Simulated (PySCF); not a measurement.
The cost of calculations on C5H7NO

C5H7NO (SMILES O=CN1CC=CC1) has 14 atoms, and is taken here as neutral and with spin multiplicity 1. An NMR calculation at the PBE0/def2-TZVP level (259 basis functions) needed 38 s in PySCF, on 1 thread of an Arm Neoverse V2.

Neighbour distances: C–O 1.21 Å, C–N 1.34 to 1.46 Å, C–C 1.32 to 1.50 Å, C–H 1.07 to 1.11 Å. NMR calculations, run with PySCF 2.14.0 (with in-house routines). Settings: density fitting. Each run used 1 thread of an Arm Neoverse V2.

Method  Basis                      Mean C shielding (ppm)  Mean H shielding (ppm)  HOMO–LUMO gap (eV)  Wall time  Notes
revPBE  def2-SVP (133 functions)   93.4                    26.55                   4.51                17 s
PBE0    def2-TZVP (259 functions)  81.3                    26.34                   6.89                38 s       also field gradients

No cost ratio is given, since the runs differ in settings.

Times are wall-clock times, each measured once on a shared host, where other jobs can slow it. The results hold for the settings shown, and need not be converged.
